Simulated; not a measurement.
# The cost of calculations on Tl2Sn3F9

The system is a crystal of composition Tl2Sn3F9. A run at the r²SCAN level (14 atoms, 6×6×6 k mesh) took 6.7 min, on 1 thread of an Intel Xeon Platinum 8488C (Sapphire Rapids). Every run below took under ten minutes.

Cell: 14 atoms, space group P-3m1, edges of 6.572, 6.572 and 7.852 Å, angles of 90°, 90° and 120°, 20.98 Å³ per atom. Single points with forces, stress, bands on a path, DOS, populations and fields on a grid, computed with an electronic-structure code. Settings: a 6×6×6 k mesh; no spin polarisation. Each one ran with 1 thread of an Intel Xeon Platinum 8488C (Sapphire Rapids).

| Method | Basis | Gap (eV) | Pressure (GPa) | Largest force (eV/Å) | Wall time |
| --- | --- | --- | --- | --- | --- |
| LDA | PAW, 420 eV | none | −5.1 | 0.161 | 4.0 min |
| PBE | PAW, 420 eV | none | 0.0 | 0.009 | 4.7 min |
| r²SCAN | PAW, 500 eV | none | −2.4 | 0.099 | 6.7 min |

No ratio to PBE is drawn for r²SCAN, since the runs differ in settings.

The r²SCAN run was launched with `dft run input.yaml --threads 1 --pin off --max-ram 2560MiB --backend cpu --events-out ev --progress --plain --runs-dir out`.

Times are wall-clock times, each measured once on a host shared with other jobs, which makes it rough. The times of the program are those of a development build of December 2026. The results hold for the settings shown, and need not be converged.
